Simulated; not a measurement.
# Timings for La2Cu2SeSO2: PBE, HSE06 and more

The system is a crystal of composition La2Cu2SeSO2. A run at the HSE06 level (8 atoms, 4×4×2 k mesh) needed 1.9 min, on 4 threads of an Arm Neoverse V2. Every run below took under five minutes.

Cell: 8 atoms, space group P4mm, edges of 4.017, 4.017 and 8.691 Å, angles of 90°, 17.53 Å³ per atom. Single points with forces, stress and bands on a path, computed with an electronic-structure code. Settings: no spin polarisation. Hardware for each run: 4 threads of an Arm Neoverse V2.

| Method | Basis | k mesh | Gap (eV) | Pressure (GPa) | Largest force (eV/Å) | Wall time | Notes |
| --- | --- | --- | --- | --- | --- | --- | --- |
| PBE | PAW, 420 eV | 6×6×4 | 1.56 | 1.3 | 0.167 | 19 s | also fields on a grid |
| r²SCAN | PAW, 500 eV | 6×6×4 | 1.88 | 0.0 | 0.001 | 17 s |  |
| HSE06 | PAW, 420 eV | 4×4×2 | 2.80 | 0.2 | 0.309 | 1.9 min |  |
| PBE0 | PAW, 420 eV | 4×4×2 | 3.51 | 0.2 | 0.286 | 1.8 min | also fields on a grid |

No ratio to PBE is drawn for r²SCAN, HSE06 or PBE0, since the runs differ in settings.

Starting cell: 8 atoms, space group P4mm, edges of 4.035, 4.035 and 8.724 Å, angles of 90°, 17.76 Å³ per atom. Relaxation of cell and atoms, run with an electronic-structure code. Settings: plane waves to 500 eV with PAW; a 6×6×4 k mesh; no spin polarisation. r²SCAN took 83 s on 4 threads of an Arm Neoverse V2. Result: relaxed volume 17.53 Å³/atom, gap 1.88 eV.

The HSE06 run was launched with `dft run input.yaml --threads 4 --pin off --max-ram 5529MiB --backend cpu --events-out ev --progress --plain --runs-dir out`.

Each time is the wall time of a single run on a shared host, where other jobs can slow it. The program was a development build of December 2026, and later builds may differ in speed. Gaps are read on the k mesh, which can miss the band edges. Results belong to these settings; their convergence is not shown here.
